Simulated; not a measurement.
# Timings for CsTlF3: PBEsol and r²SCAN

The system is a crystal of composition CsTlF3. A relaxation of cell and atoms at the r²SCAN+rVV10 level (10 atoms, 6×6×6 k mesh) finished in 3.2 min, on 4 threads of an Arm Neoverse N1. Every run below took under five minutes.

Starting cell: 10 atoms, space group I4/mcm, edges of 6.641 Å, angles of 120°, 120° and 89.9°, 20.70 Å³ per atom. Relaxation of cell and atoms, run with an electronic-structure code. Further output: fields on a grid. Settings: plane waves to 500 eV with PAW; a 6×6×6 k mesh; no spin polarisation. r²SCAN+rVV10 took 3.2 min on 4 threads of an Arm Neoverse N1. Result: relaxed volume 20.51 Å³/atom, no gap.

Starting cell: 10 atoms, space group I4/mcm, edges of 6.765 Å, angles of 120.2°, 120.2° and 89.7°, 21.84 Å³ per atom. Relaxation of cell and atoms, computed with an electronic-structure code. Further output: fields on a grid. Settings: plane waves to 420 eV with PAW; a 4×4×4 k mesh; no spin polarisation. PBEsol took 46 s on 4 threads of an Arm Neoverse N1. Result: relaxed volume 20.70 Å³/atom, no gap.

The r²SCAN+rVV10 run was launched with `dft run input.yaml --threads 4 --pin off --max-ram 4608MiB --backend cpu --events-out ev --progress --plain --runs-dir out`.

Each time is the wall time of a single run on a shared host, where other jobs can slow it. The program was a development build of December 2026, and later builds may differ in speed. Results belong to these settings; their convergence is not shown here.
